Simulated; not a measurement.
# Timings for C4H8OS2: HF and r²SCAN

C4H8OS2 (SMILES C=C(OC)SSC) has 15 atoms, and is taken here as neutral and with spin multiplicity 1. A run at the r²SCAN-D4/def2-SVP level (146 basis functions) took 1.9 s, on 4 threads of an Intel Xeon Platinum 8175M (Skylake).

Neighbour distances include: S–S 2.03 Å, C–S 1.79 to 1.83 Å, C–O 1.35 to 1.41 Å, C–C 1.33 Å. Single points, computed with an electronic-structure code. Each run used 4 threads of an Intel Xeon Platinum 8175M (Skylake).

| Method | Basis | Energy (hartree) | Wall time | Notes |
| --- | --- | --- | --- | --- |
| r²SCAN-D4 | def2-SVP (146 functions) | −1028.20080 | 1.9 s | no search from other starts |
| HF | STO-3G (51 functions) | −1014.43986 | 0.43 s |  |

No ratio is drawn from the two times, since the runs differ in settings.

The r²SCAN-D4/def2-SVP run was launched with `dft run input.yaml --threads 4 --pin off --max-ram 7830MiB --events-out events.jsonl --progress --plain --runs-dir runs`.

Times are wall-clock times, each measured once on a shared host, where other jobs can slow it. The program was a development build of December 2026, and later builds may differ in speed. Unless noted, its times include a search for a lower state from other starts. The results hold for the settings shown, and need not be converged.
